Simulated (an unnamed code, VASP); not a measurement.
# CaSnCl6: PBEsol and r²SCAN

The system is a crystal of composition CaSnCl6. A relaxation of cell and atoms at the r²SCAN+rVV10 level (8 atoms, 4×4×4 k mesh) needed 4.0 min in the unnamed code, on 4 threads of an Intel Xeon at 2.5 GHz (Skylake/Cascade Lake).

Starting cell: 8 atoms, space group R-3, edges of 7.030 Å, angles of 110°, 32.73 Å³ per atom. Relaxation of cell and atoms, run with the unnamed code. Settings: plane waves to 500 eV with PAW; a 4×4×4 k mesh; no spin polarisation. r²SCAN+rVV10 took 4.0 min on 4 threads of an Intel Xeon at 2.5 GHz (Skylake/Cascade Lake). Result: relaxed volume 28.59 Å³/atom, gap 3.30 eV.

The cell is the same as at the start above. Single point with forces, stress and fields on a grid, run with VASP 6.6.1. Settings: plane waves to 520 eV with PAW (Ca_sv, Cl, Sn_d); a 4×4×4 k mesh; no spin polarisation; PBEsol with 1 MPI rank on an AMD EPYC 9R45 (Zen 5). Result: gap 2.85 eV, pressure 0.0 GPa, largest force 0.015 eV/Å.

The r²SCAN+rVV10 run was launched with `dft run input.yaml --threads 4 --pin off --max-ram 4608MiB --backend cpu --events-out ev --progress --plain --runs-dir out`.

Times are wall-clock times, each measured once on a host shared with other jobs, which makes it rough. The times of the unnamed code are those of a development build of December 2026. Gaps are read on the k mesh, which can miss the band edges. The results hold for the settings shown, and need not be converged.
